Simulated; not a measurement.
# What PBE0 and CCSD(T) cost for C2H5AuO

C2H5AuO has 9 atoms, and is taken here as neutral and with spin multiplicity 1. A run at the CCSD(T)/def2-TZVP level (163 basis functions) needed 2.2 min, on 2 threads of an Intel Xeon at 2.5 GHz (Skylake/Cascade Lake). Every run below took under five minutes.

Neighbour distances include: Au–O 2.22 Å, C–O 1.22 Å, C–C 1.48 Å, Au–H 1.55 Å. Single points, run with an electronic-structure code. Settings: core potential. Each run used 2 threads of an Intel Xeon at 2.5 GHz (Skylake/Cascade Lake).

| Method | Basis | Energy (hartree) | Correlation energy (hartree) | HOMO–LUMO gap (eV) | Dipole (D) | Wall time | Notes |
| --- | --- | --- | --- | --- | --- | --- | --- |
| PBE0 | def2-TZVPD (202 functions) | −290.05496 | – | 4.45 | 6.70 | 9.6 s | also forces |
| CCSD(T) | def2-TZVP (163 functions) | −289.38411 | −1.03223 | – | – | 2.2 min | 3 frozen orbitals |

No ratio is drawn from the two times, since the runs differ in settings.

The CCSD(T)/def2-TZVP run was launched with `dft run input.yaml --threads 2 --pin off --max-ram 4350MiB --events-out events.jsonl --progress --plain --runs-dir runs`.

Times are wall-clock times, each measured once on a shared host, where other jobs can slow it. The times of the program are those of a development build of December 2026. Unless noted, its times include a search for a lower state from other starts. The results hold for the settings shown, and need not be converged.
